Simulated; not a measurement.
# What PBE and CCSD(T) cost for Hg2S3

Hg2S3 has 5 atoms, and is taken here as neutral and with spin multiplicity 5, which need not be its ground state. A run at the CCSD(T)/def2-SVP level (118 basis functions) took 1.7 min, on 4 threads of an Arm Neoverse V1, building on an earlier run. Every run below took under five minutes.

Neighbour distances: Hg–S 2.57 Å, S–S 1.92 Å. No bond of normal length joins Hg2S and S2, which come within 3.77 Å. Single points, computed with an electronic-structure code. Settings: unrestricted; no search from other starts; core potential; started from an earlier run. Each run used 4 threads of an Arm Neoverse V1.

| Method | Basis | Energy (hartree) | Correlation energy (hartree) | Wall time | Notes |
| --- | --- | --- | --- | --- | --- |
| PBE-D4 | def2-TZVP (197 functions) | −1501.16200 | – | 4.9 s |  |
| r²SCAN-D4 | def2-TZVP (197 functions) | −1501.64387 | – | 13 s |  |
| PBE0-D4 | def2-TZVP (197 functions) | −1501.16389 | – | 11 s |  |
| ωB97M-V | def2-TZVP (197 functions) | −1501.33491 | – | 25 s |  |
| PBE-QIDH | def2-TZVP (197 functions) | −1500.51551 | – | 13 s | 15 frozen orbitals |
| MP2 | def2-TZVP (197 functions) | −1499.03697 | −1.35713 | 7.0 s | 15 frozen orbitals |
| CCSD(T) | def2-SVP (118 functions) | −1498.35106 | −1.10523 | 1.7 min | 15 frozen orbitals |

No ratio to PBE-D4/def2-TZVP is drawn for the higher levels, because of different settings or a start from an earlier run. ⟨S²⟩ of the unrestricted determinant reaches 6.17, against 6.00 for a pure spin state.

The CCSD(T)/def2-SVP run was launched with `dft run in.yaml --threads 4 --pin off --events-out ev --progress --plain --max-ram 4787MiB`.

Each time is the wall time of a single run on a host shared with other jobs, which makes it rough. The program was a development build of December 2026, and later builds may differ in speed. Results belong to these settings; their convergence is not shown here.
